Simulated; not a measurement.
How long does r²SCAN take for HfSiS?

The system is a crystal of composition HfSiS. A relaxation of cell and atoms at the r²SCAN level (6 atoms, 10×10×6 k mesh) needed 4.6 min, on 1 thread of an Intel Xeon Platinum 8259CL (Cascade Lake). Every run below took under five minutes.

Starting cell: 6 atoms, space group P4/nmm, edges of 3.526, 3.526 and 7.984 Å, angles of 90°, 16.54 Å³ per atom. Relaxations of cell and atoms, run with an electronic-structure code. Settings: a 10×10×6 k mesh; no spin polarisation.

Method  Basis        Relaxed volume (Å³/atom)  Gap (eV)  Wall time  Hardware
PBE     PAW, 420 eV  16.76                     none      1.9 min    1 thread, Arm Neoverse V1
r²SCAN  PAW, 500 eV  16.63                     none      4.6 min    1 thread, Intel Xeon Platinum 8259CL (Cascade Lake)

No cost ratio is given, since the runs differ in hardware and settings.

The r²SCAN run was launched with:
    dft run input.yaml --threads 1 --pin off --max-ram 2560MiB --backend cpu --events-out ev --progress --plain --runs-dir out

Each time is the wall time of a single run on a shared host, where other jobs can slow it. The program was a development build of December 2026, and later builds may differ in speed. The results hold for the settings shown, and need not be converged.
